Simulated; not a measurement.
# CHBClF3: results and run times by method

CHBClF3 (SMILES FB(F)C(F)Cl) has 7 atoms, and is taken here as neutral and with spin multiplicity 3, which need not be its ground state. A run at the PBE0/def2-TZVPD level (249 basis functions) needed 39 s, on 1 thread of an Arm Neoverse V1. Every run below took under a minute.

Neighbour distances include: C–Cl 1.80 Å, C–F 1.35 Å, B–F 1.31 Å, B–C 1.58 Å. Single point, computed with an electronic-structure code. Settings: def2-TZVPD (249 functions); unrestricted. PBE0 took 39 s on 1 thread of an Arm Neoverse V1. Result: energy −822.85498 hartree.

Another geometry was used too. Neighbour distances include: C–Cl 1.81 Å, C–F 1.36 Å, B–F 1.30 to 1.31 Å, B–C 1.60 Å. Single point, run with an electronic-structure code. Settings: def2-SVP (93 functions); unrestricted; no search from other starts. r²SCAN-D4 took 5.7 s on 1 thread of an Arm Neoverse V1. Result: energy −822.57847 hartree.

The PBE0/def2-TZVPD run was launched with `dft run input.yaml --threads 1 --pin off --max-ram 2610MiB --events-out events.jsonl --progress --plain --runs-dir runs`.

Each time is the wall time of a single run on a host shared with other jobs, which makes it rough. The program was a development build of December 2026, and later builds may differ in speed. Unless noted, its times include a search for a lower state from other starts. The results hold for the settings shown, and need not be converged.
